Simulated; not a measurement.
# What LDA and CCSD(T) cost for CdH

CdH (SMILES [CdH+]) has 2 atoms, and is taken here with a charge of +1 and with spin multiplicity 1. A run at the CCSD(T)/def2-QZVPP level (118 basis functions) finished in 4.1 s, on 2 threads of an AMD EPYC 7R13 (Zen 3). Every run below took under ten seconds.

Neighbour distances: Cd–H 1.66 Å. Single points, run with an electronic-structure code. Hardware for each run: 2 threads of an AMD EPYC 7R13 (Zen 3).

| Method | Basis | Energy (hartree) | Correlation energy (hartree) | HOMO–LUMO gap (eV) | Wall time | Notes |
| --- | --- | --- | --- | --- | --- | --- |
| LDA | def2-TZVPP (70 functions) | −167.71931 | – | 4.21 | 0.35 s | core potential |
| revPBE-D4 | def2-TZVPP (70 functions) | −168.09324 | – | 4.15 | 0.51 s | core potential |
| B97M-V | def2-TZVPP (70 functions) | −168.02963 | – | 4.29 | 1.5 s | core potential |
| r²SCAN-D4 | def2-TZVPP (70 functions) | −168.08804 | – | 4.61 | 0.96 s | core potential; also forces |
| HF | STO-3G (28 functions) | −5411.96834 | – | – | 0.25 s | no search from other starts |
| CAM-B3LYP-D4 | def2-TZVPP (70 functions) | −167.99820 | – | 8.26 | 0.65 s | core potential |
| HSE06-D4 | def2-TZVPP (70 functions) | −168.02637 | – | 5.23 | 0.81 s | core potential |
| PBE0-D4 | def2-TZVPP (70 functions) | −168.02720 | – | 6.01 | 0.51 s | core potential |
| PBE-QIDH | def2-TZVPP (70 functions) | −167.97980 | – | – | 0.96 s | no frozen orbitals; core potential |
| RPA@PBE | def2-TZVPP (70 functions) | −168.06346 | −0.93606 | – | 1.4 s | no frozen orbitals; core potential |
| CCSD(T) | def2-TZVPP (70 functions) | −167.83547 | −0.68687 | – | 1.8 s | no frozen orbitals; core potential |
| CCSD(T) | def2-QZVPP (118 functions) | −167.91838 | −0.76776 | – | 4.1 s | no frozen orbitals; core potential |

No ratio to LDA/def2-TZVPP is drawn for the higher levels, because of different settings or a very short run.

The CCSD(T)/def2-QZVPP run was launched with `dft run in.yaml --threads 2 --pin off --events-out ev --progress --plain --max-ram 32768MiB --backend cpu`.

Times are wall-clock times, each measured once on a shared host, where other jobs can slow it. The times of the program are those of a development build of December 2026. Unless noted, its times include a search for a lower state from other starts. Results belong to these settings; their convergence is not shown here.
